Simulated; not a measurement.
# Timings for WAl47O72: PBEsol and HSE06

The system is a supercell of composition WAl47O72. A run at the HSE06 level (120 atoms, 1×1×1 shifted k mesh) took 49 s, on one NVIDIA GB200 GPU and 8 threads of an Arm Neoverse V2. Every run below took under a minute.

Cell: 120 atoms, edges of 9.548, 9.548 and 13.014 Å, angles of 90°, 90° and 120°, 8.56 Å³ per atom. Single point with forces, populations and analysis of states, run with an electronic-structure code. Settings: plane waves to 420 eV with PAW; a 1×1×1 shifted k mesh; spin-polarised; symmetry off; total moment held. HSE06 took 49 s on one NVIDIA GB200 GPU and 8 threads of an Arm Neoverse V2. Result: gap 2.44 eV, largest force 0.174 eV/Å, net moment 1.00 μB.

Starting cell: 120 atoms, edges of 9.548, 9.548 and 13.014 Å, angles of 90°, 90° and 120°, 8.56 Å³ per atom. Its atoms' positions may differ from those above. Relaxation of the atoms, computed with an electronic-structure code. Further output: populations. Settings: plane waves to 420 eV with PAW; a 1×1×1 shifted k mesh; spin-polarised; symmetry off. PBEsol took 6.5 s on one NVIDIA GB200 GPU and 8 threads of an Arm Neoverse V2. Result: gap 1.62 eV, net moment 3.00 μB.

The HSE06 run was launched with `dft run in.yaml --threads 8 --pin off --max-ram 118750MiB --runs-dir r --events-out ev --progress --plain --backend cuda --devices 0, --max-vram 170GiB`.

Each time is the wall time of a single run on a shared host, where other jobs can slow it. Other jobs may have used the GPU too. The times of the program are those of a development build of December 2026. With spin, its times can include a search for a lower state. Gaps lie between the cell's highest filled and lowest empty level on the k mesh. The 1×1×1 mesh is coarse, and a denser one would cost more. The results hold for the settings shown, and need not be converged.
